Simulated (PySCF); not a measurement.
C7H11P at 2 levels of theory: results, times and hardware

C7H11P (SMILES C#CCP(C)C(=C)C) has 19 atoms, and is taken here as neutral and with spin multiplicity 1. A TDDFT calculation at the B3LYP/def2-SVPD level (252 basis functions) finished in 63 s in PySCF, on 1 thread of an Arm Neoverse V1.

Neighbour distances: C–P 1.84 to 1.88 Å, C–C 1.20 to 1.50 Å, C–H 1.05 to 1.10 Å. TDDFT calculations with polarisability, computed with PySCF 2.14.0 (with in-house routines). Settings: def2-SVPD (252 functions); density fitting. Each run used 1 thread of an Arm Neoverse V1.

Method  Lowest singlet excitation (eV)  HOMO–LUMO gap (eV)  Wall time  Notes
B3LYP   5.41                            6.11                63 s       1 singlet; continuum solvent, chloroform
PBE0    5.55                            6.47                66 s       6 singlets and 2 triplets

No cost ratio is given, since the runs differ in settings.

Times are wall-clock times, each measured once on a host shared with other jobs, which makes it rough. The results hold for the settings shown, and need not be converged.
